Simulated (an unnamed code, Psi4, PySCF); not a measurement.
# C4H8 at 6 levels of theory: results, times and hardware

C4H8 (SMILES [CH2][C-](C)C) has 12 atoms, and is taken here with a charge of −1 and with spin multiplicity 2.

Neighbour distances: C–C 1.34 to 1.50 Å, C–H 1.10 to 1.11 Å. Single points, run with PySCF 2.14.0 (with in-house routines). Settings: ma-def2-TZVP (188 functions); unrestricted; density fitting. Each run used 1 thread of an Arm Neoverse N1.

| Method | Energy (hartree) | Wall time |
| --- | --- | --- |
| HF | −156.11612 | 6.9 s |
| B97-2 | −157.18355 | 55 s |
| PBE0-D3(BJ) | −157.05408 | 32 s |
| ωB97X-D3(BJ) | −157.32752 | 32 s |

At the same numerical settings on the same kind of machine, PBE0-D3(BJ) took about 4.6 times as long as HF. The highest filled level lies above zero in at least one run, where the extra charge is then held only by the finite basis.

Another geometry was used too. Neighbour distances: C–C 1.35 to 1.51 Å, C–H 1.09 to 1.10 Å. Single point, computed with Psi4 1.11. Settings: def2-SVPD (144 functions); unrestricted; density fitting; density fitting for correlation. MP2 (4 frozen orbitals) result: energy −156.49328 hartree, correlation energy −0.60743 hartree.

The highest filled level lies above zero in at least one run, where the extra charge is then held only by the finite basis.

Another geometry was used too. Neighbour distances: C–C 1.44 to 1.50 Å, C–H 1.11 to 1.14 Å. Single point, run with the unnamed code. Settings: def2-SVP (96 functions); unrestricted. PBE result: energy −156.80039 hartree.

The MP2/def2-SVPD run was launched with `python run.py`.

Each time is the wall time of a single run on a shared host, where other jobs can slow it. Results belong to these settings; their convergence is not shown here.
